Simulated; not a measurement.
# C4H5F2NSi at 2 levels of theory: results, times and hardware

C4H5F2NSi (SMILES N#CC=CC[SiH](F)F) has 13 atoms, and is taken here as neutral and with spin multiplicity 3, which need not be its ground state. A run at the CCSD(T)/def2-SVP level (141 basis functions) finished in 2.5 min, on 4 threads of an Arm Neoverse V1.

Neighbour distances include: Si–F 1.63 Å, Si–C 1.89 Å, C–N 1.19 Å, C–C 1.40 to 1.49 Å. Single points, run with an electronic-structure code. Settings: unrestricted. Each run used 4 threads of an Arm Neoverse V1.

| Method | Basis | Energy (hartree) | Correlation energy (hartree) | Wall time | Notes |
| --- | --- | --- | --- | --- | --- |
| MP2 | def2-TZVPP (329 functions) | −698.25415 | −1.37158 | 18 s | 12 frozen orbitals |
| CCSD(T) | def2-SVP (141 functions) | −697.46196 | −1.18306 | 2.5 min | 12 frozen orbitals |

No cost ratio is given, since the runs differ in settings. ⟨S²⟩ of the unrestricted determinant reaches 2.23, against 2.00 for a pure spin state.

The CCSD(T)/def2-SVP run was launched with `dft run input.yaml --threads 4 --pin off --max-ram 7830MiB --events-out events.jsonl --progress --plain --runs-dir runs`.

Each time is the wall time of a single run on a host shared with other jobs, which makes it rough. The program was a development build of December 2026, and later builds may differ in speed. Unless noted, its times include a search for a lower state from other starts. Results belong to these settings; their convergence is not shown here.
